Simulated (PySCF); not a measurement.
# C5H6P2 at 2 levels of theory: results, times and hardware

C5H6P2 (SMILES Cc1ccpcp1) has 13 atoms, and is taken here as neutral and with spin multiplicity 1. An NMR calculation at the PBE0/pcSseg-1 level (163 basis functions) took 21 s in PySCF, on 1 thread of an Arm Neoverse V1.

Neighbour distances: C–P 1.70 to 1.77 Å, C–C 1.38 to 1.48 Å, C–H 1.04 to 1.15 Å. TDDFT calculation with polarisability, run with PySCF 2.14.0 (with in-house routines). Settings: def2-SVPD (196 functions); density fitting. CAM-B3LYP (5 singlets and 2 triplets) took 30 s on 1 thread of an Arm Neoverse V1. Result: lowest singlet excitation 3.97 eV, HOMO–LUMO gap 6.95 eV.

The geometry is the same as above. NMR calculation with field gradients and a triplet excitation, run with PySCF 2.14.0 (with in-house routines). Settings: pcSseg-1 (163 functions); density fitting. PBE0 took 21 s on 1 thread of an Arm Neoverse V1. Result: mean C shielding 45.0 ppm, mean H shielding 25.11 ppm, HOMO–LUMO gap 4.86 eV.

Each time is the wall time of a single run on a shared host, where other jobs can slow it. The results hold for the settings shown, and need not be converged.
